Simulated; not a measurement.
# The cost of calculations on CH6B2OS

CH6B2OS has 11 atoms, and is taken here as neutral and with spin multiplicity 1. A run at the CCSD(T)/def2-TZVPP level (250 basis functions) finished in 90 s, on 4 threads of an Arm Neoverse V2. Every run below took under five minutes.

Neighbour distances include: C–S 1.85 Å, B–S 1.84 to 2.14 Å, B–O 1.34 Å, B–C 1.55 Å. Single points, computed with an electronic-structure code. Each run used 4 threads of an Arm Neoverse V2.

| Method | Basis | Energy (hartree) | Correlation energy (hartree) | HOMO–LUMO gap (eV) | Dipole (D) | Wall time | Notes |
| --- | --- | --- | --- | --- | --- | --- | --- |
| PBE-D4 | def2-TZVPP (250 functions) | −564.57933 | – | 5.11 | 1.64 | 2.1 s | also forces |
| r²SCAN-D4 | def2-TZVPP (250 functions) | −564.84499 | – | 5.67 | 1.67 | 3.8 s | also forces |
| PBE0-D4 | def2-TZVPP (250 functions) | −564.63187 | – | 7.24 | – | 2.1 s |  |
| ωB97M-V | def2-TZVPP (250 functions) | −564.86964 | – | 11.32 | 1.63 | 8.5 s | also forces |
| ωB97X-V | def2-TZVPP (250 functions) | −564.85737 | – | 11.68 | – | 6.0 s |  |
| B2PLYP | def2-TZVPP (250 functions) | −564.69772 | – | – | – | 4.1 s | 9 frozen orbitals |
| MP2 | def2-QZVPP (478 functions) | −564.13461 | −0.86283 | – | – | 16 s | 9 frozen orbitals |
| CCSD(T) | def2-TZVPP (250 functions) | −564.13743 | −0.88469 | – | – | 90 s | 9 frozen orbitals |

On like hardware and at like settings, r²SCAN-D4/def2-TZVPP took about 1.7 times as long as PBE-D4/def2-TZVPP, and ωB97M-V/def2-TZVPP about 4.0 times. No ratio to PBE-D4/def2-TZVPP is drawn for the other higher levels, since the runs differ in settings.

The CCSD(T)/def2-TZVPP run was launched with `dft run in.yaml --threads 4 --pin off --events-out ev --progress --plain --max-ram 10444MiB`.

Each time is the wall time of a single run on a host shared with other jobs, which makes it rough. The program was a development build of December 2026, and later builds may differ in speed. Unless noted, its times include a search for a lower state from other starts. Results belong to these settings; their convergence is not shown here.
